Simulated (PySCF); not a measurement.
# How long does CCSD(T) take for CHNO?

CHNO (SMILES [H+].[N]=[C-][O-]) has 4 atoms, and is taken here with a charge of −1 and with spin multiplicity 2. A run at the CCSD(T)/ma-def2-TZVP level (111 basis functions) needed 4.1 min in PySCF, on 1 thread of an Arm Neoverse V2.

Neighbour distances: C–O 1.22 Å, C–N 1.19 Å. No bond of normal length joins CNO and H, which come within 2.13 Å. Single points, computed with PySCF 2.14.0 (with in-house routines). Settings: ma-def2-TZVP (111 functions); unrestricted. Each run used 1 thread of an Arm Neoverse V2.
- PBE-D3(BJ) (density fitting): 2.6 s; energy −168.52838 hartree
- TPSS-D3(BJ) (density fitting): 6.9 s; energy −168.73642 hartree
- HF (density fitting): 0.53 s; energy −167.77584 hartree
- PBE0-D3(BJ) (density fitting; also fields on a grid): 2.7 s; energy −168.51623 hartree
- MP2 (3 frozen orbitals): 3.2 s; energy −168.36186 hartree, correlation energy −0.58592 hartree
- CCSD(T) (3 frozen orbitals): 4.1 min; energy −168.38469 hartree, correlation energy −0.60874 hartree

With matching settings and hardware, CCSD(T) took about 77 times as long as MP2. MP2 gives 96 % of the correlation energy of CCSD(T).

Times are wall-clock times, each measured once on a host shared with other jobs, which makes it rough. The results hold for the settings shown, and need not be converged.
